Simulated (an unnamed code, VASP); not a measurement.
# Hf8AlO16 at 3 levels of theory: results, times and hardware

The system is a supercell of composition Hf8AlO16 with a charge of +3 per cell. A run at the HSE06 level (25 atoms, 1×1×1 shifted k mesh) needed 17 s in the unnamed code, on 8 threads of an Intel Xeon 6975P-C (Granite Rapids), building on an earlier run.

Cell: 25 atoms, edges of 7.192, 7.352 and 7.330 Å, angles of 58.7°, 60.8° and 60.5°, 10.95 Å³ per atom. Single points with forces, computed with the unnamed code. Settings: a 1×1×1 shifted k mesh; no spin polarisation. Hardware for each run: 8 threads of an Intel Xeon 6975P-C (Granite Rapids).
- PBE (plane waves to 550 eV with PAW (an earlier set)): 3.4 s; gap 4.36 eV, largest force 0.015 eV/Å
- r²SCAN (plane waves to 500 eV with PAW (an earlier set)): 3.2 s; gap 4.85 eV, largest force 0.282 eV/Å
- HSE06 (plane waves to 420 eV with PAW (an earlier set); started from an earlier run; also populations and analysis of states): 17 s; gap 6.03 eV, largest force 0.338 eV/Å

No ratio to PBE is drawn for r²SCAN or HSE06, since the runs differ in settings.

Another structure of this composition: 25 atoms, edges of 7.471, 6.784 and 7.336 Å, angles of 63.8°, 65.7° and 61.7°, 11.36 Å³ per atom. Single points with forces and stress, computed with VASP 6.6.1. Settings: no spin polarisation.
- PBE (plane waves to 520 eV with PAW (Al, Hf_pv, O); 1×1×1 mesh): largest force 0.389 eV/Å
- r²SCAN (plane waves to 580 eV with PAW (Al, Hf_pv, O); 1×1×1 shifted mesh; symmetry off): largest force 0.299 eV/Å
- HSE06 (plane waves to 520 eV with PAW (Al, Hf_pv, O); 1×1×1 shifted mesh; PRECFOCK = Fast; symmetry off): largest force 0.386 eV/Å

The HSE06 (unnamed code) run was launched with `dft run input.yaml --threads 8 --pin off --max-ram 18841MiB --backend cpu --events-out ev --progress --plain --runs-dir out`.

Times are wall-clock times, each measured once on a shared host, where other jobs can slow it. The times of the unnamed code are those of a development build of December 2026. Gaps lie between the cell's highest filled and lowest empty level on the k mesh. The 1×1×1 mesh is coarse, and a denser one would cost more. Results belong to these settings; their convergence is not shown here.
